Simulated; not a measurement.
# The cost of calculations on Mg2TeO

The system is a crystal of composition Mg2TeO. A run at the HSE06 level (4 atoms, 4×4×4 k mesh) took 25 s, on 4 threads of an Arm Neoverse N1. Every run below took under five minutes.

Cell: 4 atoms, space group R-3m, edges of 6.470 Å, angles of 32.3°, 17.19 Å³ per atom. Single points, run with an electronic-structure code. Settings: no spin polarisation. Each one ran with 4 threads of an Arm Neoverse N1.

| Method | Basis | k mesh | Gap (eV) | Pressure (GPa) | Largest force (eV/Å) | Wall time | Notes |
| --- | --- | --- | --- | --- | --- | --- | --- |
| PBE | PAW, 420 eV | 6×6×6 | none | – | – | 99 s | also fields on a grid and optical spectra |
| r²SCAN | PAW, 500 eV | 6×6×6 | none | – | – | 42 s | also bands on a path, fields on a grid and Wannier functions |
| HSE06 | PAW, 420 eV | 4×4×4 | none | −0.2 | 0.031 | 25 s | also forces and stress |

No ratio to PBE is drawn for r²SCAN or HSE06, since the runs differ in settings.

The HSE06 run was launched with `dft run input.yaml --threads 4 --pin off --max-ram 3686MiB --backend cpu --events-out ev --progress --plain --runs-dir out`.

Each time is the wall time of a single run on a host shared with other jobs, which makes it rough. The program was a development build of December 2026, and later builds may differ in speed. The 4×4×4 mesh is coarse, and a denser one would cost more. Results belong to these settings; their convergence is not shown here.
